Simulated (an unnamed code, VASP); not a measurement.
# The cost of calculations on CaMn

The system is a crystal of composition CaMn. A run at the HSE06 level (2 atoms, 3×3×3 k mesh) needed 92 s in VASP, with 1 MPI rank on an Intel Xeon Platinum 8375C (Ice Lake).

Cell: 2 atoms, space group Pm-3m, edges of 3.374 Å, angles of 90°, 19.20 Å³ per atom. Single point, run with VASP 6.6.1. Settings: plane waves to 400 eV with PAW (Ca_sv, Mn_pv); a 3×3×3 k mesh; no spin polarisation. HSE06 took 92 s with 1 MPI rank on an Intel Xeon Platinum 8375C (Ice Lake). Result: no gap, pressure 7.4 GPa.

The time of HSE06 includes a first step with PBE, which took 3.1 s.

The starting cell is the same as above. Relaxation of cell and atoms, computed with the unnamed code. Settings: plane waves to 420 eV with PAW; a 5×5×5 k mesh; no spin polarisation; PBE. Result: relaxed volume 20.53 Å³/atom, no gap.

Each step of the HSE06 run was launched with `mpirun -np 1 vasp_std > vasp.out`.

Times are wall-clock times, each measured once on a shared host, where other jobs can slow it. The unnamed code was a development build of December 2026. The 3×3×3 mesh is coarse, and a denser one would cost more. The results hold for the settings shown, and need not be converged.
